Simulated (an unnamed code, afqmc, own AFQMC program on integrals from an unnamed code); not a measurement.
# Timings for SiH4S: PBE and more

SiH4S has 6 atoms, and is taken here as neutral and with spin multiplicity 3, which need not be its ground state.

Neighbour distances: S–H 1.62 Å, Si–H 1.48 Å. No bond of normal length joins SiH3 and HS, which come within 2.07 Å. The geometry need not be a minimum. Single points, run with the unnamed code.

| Method | Basis | Energy (hartree) | Correlation energy (hartree) | Dipole (D) | Wall time | Hardware | Notes |
| --- | --- | --- | --- | --- | --- | --- | --- |
| LDA | cc-pVDZ (56 functions) | −687.36473 | – | – | 3.9 s | 1 thread, Arm Neoverse V2 | unrestricted |
| PBE | cc-pVDZ (56 functions) | −689.62906 | – | – | 14 s | 1 thread, Arm Neoverse V2 | unrestricted |
| r²SCAN | cc-pVDZ (56 functions) | −689.90456 | – | 1.90 | 64 s | 1 thread, Arm Neoverse V2 | unrestricted; also forces |
| HF | cc-pVDZ (56 functions) | −688.69245 | – | – | 1.7 s | 1 thread, Arm Neoverse V2 | unrestricted |
| B3LYP | cc-pVDZ (56 functions) | −690.00564 | – | – | 24 s | 1 thread, Arm Neoverse V2 | unrestricted |
| PBE0 | cc-pVDZ (56 functions) | −689.69478 | – | 1.84 | 16 s | 1 thread, Arm Neoverse V2 | unrestricted; also forces |
| ωB97M-V | cc-pVDZ (56 functions) | −689.89062 | – | 1.67 | 90 s | 1 thread, Arm Neoverse V2 | unrestricted; also forces |
| B2PLYP | cc-pVDZ (56 functions) | −689.68419 | – | – | 29 s | 1 thread, Arm Neoverse V2 | 10 frozen orbitals; unrestricted |
| MP2 | cc-pVDZ (56 functions) | −688.90660 | −0.22549 | – | 0.87 s | 1 thread, Arm Neoverse V2 | 10 frozen orbitals; restricted open-shell; no search from other starts; density fitting; also forces |
| RPA@PBE | cc-pVDZ (56 functions) | −689.11103 | −0.44247 | – | 26 s | 1 thread, Arm Neoverse V2 | 10 frozen orbitals; unrestricted |
| SC-NEVPT2(4,4) | cc-pVDZ (56 functions) | −688.91092 | – | – | 6.0 s | 1 thread, Arm Neoverse V2 | frozen core; restricted open-shell |
| CCSD(T) | cc-pVDZ (56 functions) | −688.96060 | −0.26815 | – | 14 s | 1 thread, Arm Neoverse V2 | 10 frozen orbitals; unrestricted; also forces |
| CCSD(T) | def2-QZVPP (260 functions) | −689.09506 | −0.36176 | – | 11 s | 1 × NVIDIA H100 + 1 thread, AMD EPYC 7R13 (Zen 3) | 10 frozen orbitals; unrestricted |
| CCSDT(Q) | cc-pVDZ (56 functions) | −688.96218 | −0.26972 | – | 61 s | 1 thread, Arm Neoverse V2 | 10 frozen orbitals; unrestricted |

No ratio to PBE/cc-pVDZ is drawn for the higher levels, because of different hardware or settings or searches for a lower state. CCSDT(Q)/cc-pVDZ lies 1.58 millihartree below CCSD(T)/cc-pVDZ.

The geometry is the same as above. Single point, run with afqmc (an in-house AFQMC program). Settings: cc-pVTZ (124 functions); unrestricted; 14 correlated electrons; integrals made beforehand; AFQMC/CISD (phaseless, with the CISD trial state; statistical error 0.22 millihartree; includes a release of the constraint) on one NVIDIA H100 GPU and 2 threads of an AMD EPYC 7R13 (Zen 3). Result: energy −689.06372 hartree.

The AFQMC/CISD/cc-pVTZ run was launched with `afqmc ham --method phaseless --trial cisd --walkers 600 --populations 10 --least-time 60 --time-step 0.005 --steps-per-block 50 --equilibration-blocks 28 --max-blocks 4000 --target-error 0.00022 --factor-cut 1e-05 --start spin_pure --seed 8587 --release-times 0.24,0.51,0.99,1.62,2.4 --release-step 0.03 --release-every 3 --taylor-order 6`.

Times are wall-clock times, each measured once on a host shared with other jobs, which makes it rough. Other jobs may have used the GPU too. The times of the unnamed code are those of a development build of December 2026. Unless noted, its times include a search for a lower state from other starts. The results hold for the settings shown, and need not be converged.
